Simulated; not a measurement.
# The cost of calculations on C5H7FSi

C5H7FSi (SMILES CC1=CC(F)=C[SiH2]1) has 14 atoms, and is taken here as neutral and with spin multiplicity 1. A run at the r²SCAN-D4/def2-SVP level (137 basis functions) finished in 3.3 s, on 2 threads of an Intel Xeon Platinum 8259CL (Cascade Lake).

Neighbour distances include: Si–C 1.88 to 1.90 Å, C–F 1.35 Å, C–C 1.34 to 1.49 Å, Si–H 1.46 Å. Single points, computed with an electronic-structure code. Each run used 2 threads of an Intel Xeon Platinum 8259CL (Cascade Lake).
- r²SCAN-D4 (def2-SVP, 137 functions; no search from other starts): 3.3 s; energy −583.54544 hartree, HOMO–LUMO gap 3.52 eV
- HF (STO-3G, 46 functions): 0.44 s; energy −574.70764 hartree

No ratio is drawn from the two times, since the runs differ in settings.

The r²SCAN-D4/def2-SVP run was launched with `dft run input.yaml --threads 2 --pin off --max-ram 5220MiB --events-out events.jsonl --progress --plain --runs-dir runs`.

Times are wall-clock times, each measured once on a shared host, where other jobs can slow it. The times of the program are those of a development build of December 2026. Unless noted, its times include a search for a lower state from other starts. The results hold for the settings shown, and need not be converged.
